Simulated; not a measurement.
# How long does MP2 take for Ni2Br4?

Ni2Br4 has 6 atoms, and is taken here as neutral and with spin multiplicity 1. A run at the MP2/def2-TZVP level (282 basis functions) needed 2.2 min, on 4 threads of an Intel Xeon Platinum 8559C (Emerald Rapids), building on an earlier run.

Neighbour distances: Ni–Br 2.20 to 2.35 Å. Single points, computed with an electronic-structure code. Settings: def2-TZVP (282 functions); no search from other starts; started from an earlier run. Hardware for each run: 4 threads of an Intel Xeon Platinum 8559C (Emerald Rapids).
- PBE-D4 (also forces): 10 s; energy −13311.50245 hartree, dipole 0.06 D
- r²SCAN-D4: 12 s; energy −13313.40920 hartree, HOMO–LUMO gap 0.17 eV
- PBE0-D4: 19 s; energy −13311.80226 hartree, HOMO–LUMO gap 2.73 eV
- r²SCANh-D4: 18 s; energy −13313.34723 hartree, HOMO–LUMO gap 1.35 eV
- PBE-QIDH (46 frozen orbitals): 28 s; energy −13310.15762 hartree
- MP2 (46 frozen orbitals): 2.2 min; energy −13305.74510 hartree, correlation energy −2.28764 hartree

No ratio to PBE-D4 is drawn for the higher levels, since the runs differ in settings.

The MP2 run was launched with `dft run in.yaml --threads 4 --pin off --events-out ev --progress --plain --max-ram 8704MiB`.

Times are wall-clock times, each measured once on a host shared with other jobs, which makes it rough. The times of the program are those of a development build of December 2026. Results belong to these settings; their convergence is not shown here.
